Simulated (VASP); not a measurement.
What PBE and r²SCAN cost for Zn3Se3

The system is a slab of composition Zn3Se3. A run at the r²SCAN level (6 atoms, 8×6×1 k mesh) took 7.1 min in VASP, with 1 MPI rank on an AMD EPYC (Zen 5).

Starting cell: 6 atoms, edges of 4.054, 5.733 and 20.054 Å, angles of 90°. Relaxation of the atoms, computed with VASP 6.6.1. Settings: plane waves to 520 eV with PAW (Se, Zn); a 6×5×1 k mesh; no spin polarisation. PBE took 30 min with 1 MPI rank on an AMD EPYC (Zen 5). Result: gap 1.91 eV.

Another structure of this composition: 6 atoms, edges of 4.005, 5.664 and 11.286 Å, angles of 90°. Single point with forces and stress, run with VASP 6.6.1. Settings: plane waves to 440 eV with PAW (Se, Zn); an 8×6×1 k mesh; no spin polarisation. r²SCAN took 7.1 min with 1 MPI rank on an AMD EPYC (Zen 5). Result: gap 2.44 eV, largest force 0.018 eV/Å.

The time of r²SCAN includes a first step with PBE, which took 2.1 min.

Each step of the r²SCAN run was launched with:
    mpirun -np 1 vasp_std > vasp.out

Times are wall-clock times, each measured once on a shared host, where other jobs can slow it. Gaps lie between the cell's highest filled and lowest empty level on the k mesh. Results belong to these settings; their convergence is not shown here.
